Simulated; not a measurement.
# What HF and r²SCAN cost for CH2CaNaS

CH2CaNaS has 6 atoms, and is taken here with a charge of −1 and with spin multiplicity 1. A run at the r²SCAN-D4/def2-SVPD level (108 basis functions) finished in 3.3 s, on 2 threads of an Arm Neoverse V2. Every run below took under ten seconds.

Neighbour distances include: Ca–S 3.16 Å, Na–Ca 2.88 Å, Ca–C 2.47 Å, C–S 1.56 Å. Single points, computed with an electronic-structure code. Hardware for each run: 2 threads of an Arm Neoverse V2.
- r²SCAN-D4 (def2-SVPD, 108 functions; no search from other starts): 3.3 s; energy −1276.84741 hartree
- HF (STO-3G, 38 functions): 0.20 s; energy −1261.06774 hartree

No ratio is drawn from the two times, since the runs differ in settings.

The r²SCAN-D4/def2-SVPD run was launched with `dft run input.yaml --threads 2 --pin off --max-ram 4350MiB --events-out events.jsonl --progress --plain --runs-dir runs`.

Each time is the wall time of a single run on a host shared with other jobs, which makes it rough. The times of the program are those of a development build of December 2026. Unless noted, its times include a search for a lower state from other starts. Results belong to these settings; their convergence is not shown here.
